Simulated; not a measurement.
# How long does CCSD(T) take for C2H5S?

C2H5S (SMILES C[CH-]S) has 8 atoms, and is taken here with a charge of −1 and with spin multiplicity 1. A run at the CCSD(T)/def2-TZVPPD level (210 basis functions) finished in 72 s, on 2 threads of an Arm Neoverse V2. Every run below took under five minutes.

Neighbour distances: C–S 1.77 Å, C–C 1.51 Å, S–H 1.36 Å, C–H 1.10 to 1.12 Å. Single points, computed with an electronic-structure code. Settings: def2-TZVPPD (210 functions). Each one ran with 2 threads of an Arm Neoverse V2.

| Method | Energy (hartree) | Correlation energy (hartree) | HOMO–LUMO gap (eV) | Wall time | Notes |
| --- | --- | --- | --- | --- | --- |
| PBE-D4 | −477.13327 | – | – | 2.9 s |  |
| r²SCAN-D4 | −477.33078 | – | – | 5.5 s |  |
| B3LYP-D4 | −477.44471 | – | – | 4.2 s |  |
| PBE0-D4 | −477.17429 | – | 2.78 | 3.6 s |  |
| ωB97M-V | −477.33622 | – | – | 13 s |  |
| CCSD(T) | −476.75834 | −0.61950 | – | 72 s | 7 frozen orbitals |

At the same numerical settings on the same kind of machine, r²SCAN-D4 took about 1.9 times as long as PBE-D4, ωB97M-V about 4.3 times and CCSD(T) about 25 times. The highest filled level lies above zero in at least one run, where the extra charge is then held only by the finite basis.

The CCSD(T) run was launched with `dft run in.yaml --threads 2 --pin off --events-out ev --progress --plain --max-ram 4352MiB`.

Times are wall-clock times, each measured once on a shared host, where other jobs can slow it. The program was a development build of December 2026, and later builds may differ in speed. Unless noted, its times include a search for a lower state from other starts. Results belong to these settings; their convergence is not shown here.
